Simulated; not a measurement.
# Timings for Cu3S: PBE, PBE-QIDH and more

Cu3S has 4 atoms, and is taken here with a charge of +1 and with spin multiplicity 3, which need not be its ground state. A run at the PBE-QIDH/def2-TZVP level (172 basis functions) took 9.5 s, on 4 threads of an Intel Xeon 6975P-C (Granite Rapids), building on an earlier run.

Neighbour distances: Cu–Cu 2.42 to 2.60 Å, Cu–S 2.26 to 2.29 Å. Single points, run with an electronic-structure code. Settings: unrestricted; no search from other starts. Each run used 4 threads of an Intel Xeon 6975P-C (Granite Rapids).

| Method | Basis | Energy (hartree) | Wall time | Notes |
| --- | --- | --- | --- | --- |
| PBE-D4 | def2-TZVP (172 functions) | −5318.67831 | 4.8 s | started from an earlier run |
| r²SCAN-D4 | def2-TZVP (172 functions) | −5319.49738 | 13 s | started from an earlier run |
| HF | STO-3G (63 functions) | −5254.47964 | 2.1 s |  |
| LC-ωPBE | def2-TZVP (172 functions) | −5318.77622 | 8.0 s | started from an earlier run |
| PBE0-D4 | def2-TZVP (172 functions) | −5318.67747 | 7.0 s | started from an earlier run |
| PBE-QIDH | def2-TZVP (172 functions) | −5317.71811 | 9.5 s | 32 frozen orbitals; started from an earlier run |

No ratio to PBE-D4/def2-TZVP is drawn for the higher levels, because of a start from an earlier run. ⟨S²⟩ of the unrestricted determinant reaches 5.76, against 2.00 for a pure spin state.

The PBE-QIDH/def2-TZVP run was launched with `dft run in.yaml --threads 4 --pin off --events-out ev --progress --plain --max-ram 4787MiB`.

Each time is the wall time of a single run on a shared host, where other jobs can slow it. The times of the program are those of a development build of December 2026. The results hold for the settings shown, and need not be converged.
